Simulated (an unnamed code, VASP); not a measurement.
# BePtTe3 at 2 levels of theory: results, times and hardware

The system is a crystal of composition BePtTe3. A relaxation of cell and atoms at the r²SCAN+rVV10 level (10 atoms, 4×6×4 k mesh) finished in 4.4 min in the unnamed code, on 4 threads of an Arm Neoverse V1.

Starting cell: 10 atoms, space group P2_1/m, edges of 6.832, 3.969 and 9.428 Å, angles of 90°, 101.8° and 90°, 25.03 Å³ per atom. Relaxation of cell and atoms, computed with the unnamed code. Settings: plane waves to 500 eV with PAW; a 4×6×4 k mesh; no spin polarisation. r²SCAN+rVV10 took 4.4 min on 4 threads of an Arm Neoverse V1. Result: relaxed volume 26.38 Å³/atom, gap 0.03 eV.

The cell is the same as at the start above. Single point with forces and stress, run with VASP 6.6.1. Settings: plane waves to 600 eV with PAW (Be, Pt, Te); a 4×6×2 k mesh; no spin polarisation; PBEsol with 1 MPI rank on an AMD EPYC (Zen 5). Result: no gap, pressure 0.0 GPa, largest force 0.030 eV/Å.

The r²SCAN+rVV10 run was launched with `dft run input.yaml --threads 4 --pin off --max-ram 4608MiB --backend cpu --events-out ev --progress --plain --runs-dir out`.

Each time is the wall time of a single run on a host shared with other jobs, which makes it rough. The unnamed code was a development build of December 2026, and later builds may differ in speed. Gaps are read on the k mesh, which can miss the band edges. Results belong to these settings; their convergence is not shown here.
